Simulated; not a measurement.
# SiTe2 at 6 levels of theory: results, times and hardware

SiTe2 has 3 atoms, and is taken here with a charge of −1 and with spin multiplicity 2. A run at the CCSD(T)/def2-SVPD level (94 basis functions) needed 9.5 s, on 4 threads of an Arm Neoverse V2, building on an earlier run. Every run below took under a minute.

Neighbour distances: Te–Te 2.73 Å, Si–Te 2.41 Å. Single points, computed with an electronic-structure code. Settings: unrestricted; no search from other starts; core potential; started from an earlier run. Hardware for each run: 4 threads of an Arm Neoverse V2.

| Method | Basis | Energy (hartree) | Correlation energy (hartree) | Wall time | Notes |
| --- | --- | --- | --- | --- | --- |
| PBE-D4 | def2-TZVPD (161 functions) | −825.47860 | – | 3.2 s | also forces |
| r²SCAN-D4 | def2-TZVPD (161 functions) | −825.81046 | – | 8.0 s |  |
| LC-ωPBE | def2-TZVPD (161 functions) | −825.56903 | – | 9.0 s |  |
| PBE0-D4 | def2-TZVPD (161 functions) | −825.53033 | – | 4.9 s |  |
| r²SCANh-D4 | def2-TZVPD (161 functions) | −825.78477 | – | 19 s |  |
| CCSD(T) | def2-SVPD (94 functions) | −823.25287 | −0.36353 | 9.5 s | 13 frozen orbitals |

No ratio to PBE-D4/def2-TZVPD is drawn for the higher levels, since the runs differ in settings.

The CCSD(T)/def2-SVPD run was launched with `dft run in.yaml --threads 4 --pin off --events-out ev --progress --plain --max-ram 3916MiB`.

Each time is the wall time of a single run on a host shared with other jobs, which makes it rough. The times of the program are those of a development build of December 2026. The results hold for the settings shown, and need not be converged.
